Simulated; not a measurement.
# The cost of calculations on C2H4Be

C2H4Be (SMILES [BeH][CH]=C) has 7 atoms, and is taken here as neutral and with spin multiplicity 3, which need not be its ground state. A run at the PBE0/def2-TZVPD level (132 basis functions) took 5.1 s, on 1 thread of an Arm Neoverse V1. Every run below took under ten seconds.

Neighbour distances: C–C 1.34 Å, Be–C 1.68 Å, C–H 1.09 to 1.10 Å, Be–H 1.33 Å. Single point, computed with an electronic-structure code. Settings: def2-TZVPD (132 functions); unrestricted. PBE0 took 5.1 s on 1 thread of an Arm Neoverse V1. Result: energy −93.07308 hartree.

Another geometry was used too. Neighbour distances: C–C 1.33 Å, Be–C 1.70 Å, C–H 1.08 to 1.09 Å, Be–H 1.28 Å. Single point, computed with an electronic-structure code. Settings: def2-SVP (57 functions); unrestricted; no search from other starts. r²SCAN-D4 took 2.4 s on 1 thread of an Arm Neoverse V1. Result: energy −93.03248 hartree.

The PBE0/def2-TZVPD run was launched with `dft run input.yaml --threads 1 --pin off --max-ram 2610MiB --events-out events.jsonl --progress --plain --runs-dir runs`.

Each time is the wall time of a single run on a shared host, where other jobs can slow it. The program was a development build of December 2026, and later builds may differ in speed. Unless noted, its times include a search for a lower state from other starts. The results hold for the settings shown, and need not be converged.
